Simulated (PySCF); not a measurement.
# What WP04 and PBE0 cost for C7H14N3

C7H14N3 (SMILES Cc1c([NH3+])cnn1C(C)C) has 24 atoms, and is taken here with a charge of +1 and with spin multiplicity 1. An NMR calculation at the PBE0/pcSseg-1 level (240 basis functions) finished in 28 s in PySCF, on 1 thread of an AMD EPYC 9R45 (Zen 5). Every run below took under a minute.

Neighbour distances include: N–N 1.33 Å, C–N 1.32 to 1.47 Å, C–C 1.39 to 1.52 Å, N–H 1.03 Å. NMR calculations, run with PySCF 2.14.0 (with in-house routines). Settings: pcSseg-1 (240 functions); density fitting. Each run used 1 thread of an AMD EPYC 9R45 (Zen 5).
- PBE0 (continuum solvent, dimethylsulfoxide): 28 s; mean C shielding 113.6 ppm, mean H shielding 27.85 ppm, HOMO–LUMO gap 7.55 eV
- WP04 (continuum solvent, chloroform): 28 s; mean C shielding 99.5 ppm, mean H shielding 28.15 ppm, HOMO–LUMO gap 6.44 eV
- ωB97X-D (continuum solvent, chloroform): 37 s; mean C shielding 113.3 ppm, mean H shielding 27.99 ppm, HOMO–LUMO gap 11.16 eV

No ratio to PBE0 is drawn for WP04 or ωB97X-D, since the runs differ in settings.

Times are wall-clock times, each measured once on a shared host, where other jobs can slow it. The results hold for the settings shown, and need not be converged.
